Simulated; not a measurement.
# What HF and r²SCAN cost for GaSiPHF

GaSiPHF has 5 atoms, and is taken here as neutral and with spin multiplicity 3, which need not be its ground state. A run at the r²SCAN-D4/def2-SVP level (87 basis functions) needed 3.9 s, on 2 threads of an Intel Xeon Platinum 8259CL (Cascade Lake).

Neighbour distances include: Ga–P 2.63 Å, Ga–Si 2.88 Å, Ga–F 1.83 Å, Si–P 2.28 Å. Single points, computed with an electronic-structure code. Settings: unrestricted. Each run used 2 threads of an Intel Xeon Platinum 8259CL (Cascade Lake).

| Method | Basis | Energy (hartree) | Wall time | Notes |
| --- | --- | --- | --- | --- |
| r²SCAN-D4 | def2-SVP (87 functions) | −2655.48259 | 3.9 s | no search from other starts |
| HF | STO-3G (42 functions) | −2622.03954 | 15 s |  |

No ratio is drawn from the two times, since the runs differ in settings. ⟨S²⟩ of the unrestricted determinant reaches 2.16, against 2.00 for a pure spin state.

The r²SCAN-D4/def2-SVP run was launched with `dft run input.yaml --threads 2 --pin off --max-ram 4350MiB --events-out events.jsonl --progress --plain --runs-dir runs`.

Each time is the wall time of a single run on a shared host, where other jobs can slow it. The times of the program are those of a development build of December 2026. Unless noted, its times include a search for a lower state from other starts. Results belong to these settings; their convergence is not shown here.
